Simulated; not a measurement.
# The cost of calculations on InSi17N24H

The system is a supercell of composition InSi17N24H. A run at the HSE06 level (43 atoms, 1×1×1 shifted k mesh) needed 27 s, on 8 threads of an Arm Neoverse V1, building on an earlier run. Every run below took under a minute.

Cell: 43 atoms, edges of 7.663, 7.663 and 8.778 Å, angles of 90°, 90° and 120°, 10.38 Å³ per atom. Single points with forces, run with an electronic-structure code. Settings: no spin polarisation. Each one ran with 8 threads of an Arm Neoverse V1.
- PBE (plane waves to 420 eV with PAW (an earlier set); 2×2×2 shifted mesh; started from an earlier run; also populations and analysis of states): 8.7 s; gap 4.80 eV, largest force 0.190 eV/Å
- r²SCAN (plane waves to 500 eV with PAW (an earlier set); 1×1×1 shifted mesh): 5.2 s; gap 5.69 eV, largest force 0.328 eV/Å
- HSE06 (plane waves to 420 eV with PAW (an earlier set); 1×1×1 shifted mesh; started from an earlier run; also populations and analysis of states): 27 s; gap 6.55 eV, largest force 0.398 eV/Å

No ratio to PBE is drawn for r²SCAN or HSE06, since the runs differ in settings.

The HSE06 run was launched with `dft run input.yaml --threads 8 --pin off --max-ram 18841MiB --backend cpu --events-out ev --progress --plain --runs-dir out`.

Times are wall-clock times, each measured once on a host shared with other jobs, which makes it rough. The times of the program are those of a development build of December 2026. Gaps lie between the cell's highest filled and lowest empty level on the k mesh. The 1×1×1 mesh is coarse, and a denser one would cost more. The results hold for the settings shown, and need not be converged.
